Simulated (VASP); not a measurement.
What LDA and r²SCAN cost for Li3Ca

The system is a crystal of composition Li3Ca. A run at the r²SCAN level (4 atoms, 7×7×7 k mesh) took 8.5 min in VASP, with 1 MPI rank on an Intel Xeon 6975P-C (Granite Rapids).

Cell: 4 atoms, space group I4/mmm, edges of 5.899 Å, angles of 133.4°, 133.4° and 68°, 26.61 Å³ per atom. Single points with forces and stress, run with VASP 6.6.1. Settings: no spin polarisation.

Method  Basis                       k mesh    Gap (eV)  Pressure (GPa)  Wall time  Hardware                                         Notes
LDA     PAW (Ca_sv, Li_sv), 750 eV  12×12×12  none      −1.3            20 min     1 MPI rank, AMD EPYC (Zen 3)                     also fields on a grid
PBEsol  PAW (Ca_sv, Li_sv), 750 eV  8×8×8     none      −0.5            1.8 min    1 MPI rank, Intel Xeon 6975P-C (Granite Rapids)
r²SCAN  PAW (Ca_sv, Li_sv), 520 eV  7×7×7     none      –               8.5 min    1 MPI rank, Intel Xeon 6975P-C (Granite Rapids)  also fields on a grid

No ratio to LDA is drawn for r²SCAN, since the runs differ in hardware and settings. The time of r²SCAN includes a first step with PBE, which took 45 s.

Each step of the r²SCAN run was launched with:
    mpirun -np 1 vasp_std > vasp.out

Each time is the wall time of a single run on a host shared with other jobs, which makes it rough. Results belong to these settings; their convergence is not shown here.
